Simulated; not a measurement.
# Timings for CH7BF2Si: PBE, CCSD(T) and more

CH7BF2Si has 12 atoms, and is taken here as neutral and with spin multiplicity 1. A run at the CCSD(T)/def2-TZVPP level (264 basis functions) needed 25 s, on 8 threads of an Intel Xeon 6975P-C (Granite Rapids).

Neighbour distances include: B–Si 2.22 Å, B–F 1.36 Å, B–C 1.78 Å, Si–H 1.48 to 1.49 Å. The geometry comes from a search for a transition state. Single points, run with an electronic-structure code. Each one ran with 8 threads of an Intel Xeon 6975P-C (Granite Rapids).

| Method | Basis | Energy (hartree) | Correlation energy (hartree) | HOMO–LUMO gap (eV) | Wall time | Notes |
| --- | --- | --- | --- | --- | --- | --- |
| BLYP-D4 | def2-TZVPP (264 functions) | −556.45306 | – | – | 0.80 s |  |
| PBE-D4 | def2-TZVPP (264 functions) | −556.06525 | – | – | 0.75 s |  |
| B97M-V | def2-TZVPP (264 functions) | −556.36900 | – | – | 2.6 s |  |
| r²SCAN-D4 | def2-TZVPP (264 functions) | −556.35400 | – | – | 1.2 s |  |
| HF | STO-3G (36 functions) | −547.46350 | – | – | 0.10 s |  |
| B3LYP-D4 | def2-TZVPP (264 functions) | −556.54614 | – | – | 1.1 s |  |
| PBE0-D4 | def2-TZVPP (264 functions) | −556.10556 | – | 6.96 | 1.1 s |  |
| ωB97M-V | def2-TZVPP (264 functions) | −556.37518 | – | – | 2.1 s |  |
| PBE-QIDH | def2-TZVPP (264 functions) | −555.97945 | – | – | 2.2 s | 9 frozen orbitals |
| MP2 | def2-QZVPP (508 functions) | −555.61479 | −1.02772 | – | 8.0 s | 9 frozen orbitals |
| RPA@PBE | def2-TZVPP (264 functions) | −556.05236 | −1.55099 | – | 1.9 s | 9 frozen orbitals |
| CCSD(T) | def2-TZVPP (264 functions) | −555.59183 | −1.02566 | – | 25 s | 9 frozen orbitals |

At the same numerical settings on the same kind of machine, PBE-QIDH/def2-TZVPP took about 0.84 times as long as B97M-V/def2-TZVPP, RPA@PBE/def2-TZVPP about 0.76 times and CCSD(T)/def2-TZVPP about 9.6 times. A ratio under one can come from fewer iterations or a quieter host. No ratio to B97M-V/def2-TZVPP is drawn for MP2/def2-QZVPP, since the runs differ in settings.

The CCSD(T)/def2-TZVPP run was launched with `dft run in.yaml --threads 8 --pin off --events-out ev --progress --plain --max-ram 19148MiB`.

Times are wall-clock times, each measured once on a host shared with other jobs, which makes it rough. The times of the program are those of a development build of December 2026. Unless noted, its times include a search for a lower state from other starts. The results hold for the settings shown, and need not be converged.
